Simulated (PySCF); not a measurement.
# C8H10O2 at 2 levels of theory: results, times and hardware

C8H10O2 (SMILES CC(C)c1coc(C=O)c1) has 20 atoms, and is taken here as neutral and with spin multiplicity 1. A run at the PBE0/def2-SVP level (190 basis functions) needed 28 s in PySCF, on 1 thread of an Arm Neoverse N1. Every run below took under five minutes.

Neighbour distances: C–O 1.21 to 1.35 Å, C–C 1.37 to 1.53 Å, C–H 1.07 to 1.11 Å. Single point, computed with PySCF 2.14.0 (with in-house routines). Settings: def2-SVP (190 functions); density fitting. PBE0 took 28 s on 1 thread of an Arm Neoverse N1. Result: energy −460.42758 hartree, HOMO–LUMO gap 5.41 eV, dipole 4.64 D.

The geometry is the same as above. NMR calculation, run with PySCF 2.14.0 (with in-house routines). Settings: 6-31G* (160 functions); density fitting. KT2 took 67 s on 1 thread of an Arm Neoverse N1. Result: mean C shielding 103.3 ppm, mean H shielding 28.91 ppm, HOMO–LUMO gap 3.42 eV.

Times are wall-clock times, each measured once on a host shared with other jobs, which makes it rough. Results belong to these settings; their convergence is not shown here.
